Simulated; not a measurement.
# C2H10NSi: results and run times by method

C2H10NSi (SMILES C[SiH](C)[NH3+]) has 14 atoms, and is taken here with a charge of +1 and with spin multiplicity 1. A run at the CCSD(T)/def2-SVP level (110 basis functions) finished in 8.4 s, on 2 threads of an Arm Neoverse V2. Every run below took under ten seconds.

Neighbour distances include: Si–N 1.93 Å, Si–C 1.85 Å, Si–H 1.48 Å, N–H 1.03 Å. Single points, computed with an electronic-structure code. Each one ran with 2 threads of an Arm Neoverse V2.
- PBE0 (def2-TZVPD, 244 functions; also forces): 8.1 s; energy −426.06111 hartree, HOMO–LUMO gap 8.91 eV
- MP2 (def2-TZVPP, 275 functions; 8 frozen orbitals): 6.6 s; energy −425.54140 hartree, correlation energy −0.69851 hartree
- CCSD(T) (def2-SVP, 110 functions; 8 frozen orbitals): 8.4 s; energy −425.22783 hartree, correlation energy −0.64416 hartree

No ratio to PBE0/def2-TZVPD is drawn for MP2/def2-TZVPP or CCSD(T)/def2-SVP, since the runs differ in settings.

Another geometry was used too. Neighbour distances include: Si–N 1.97 Å, Si–C 1.88 to 1.89 Å, Si–H 1.46 Å, N–H 1.02 Å. Single point, computed with an electronic-structure code. Settings: def2-SVP (110 functions); no search from other starts. r²SCAN-D4 took 1.9 s on 2 threads of an Arm Neoverse V2. Result: energy −425.97913 hartree.

The CCSD(T)/def2-SVP run was launched with `dft run input.yaml --threads 2 --pin off --max-ram 4350MiB --events-out events.jsonl --progress --plain --runs-dir runs`.

Times are wall-clock times, each measured once on a shared host, where other jobs can slow it. The times of the program are those of a development build of December 2026. Unless noted, its times include a search for a lower state from other starts. The results hold for the settings shown, and need not be converged.
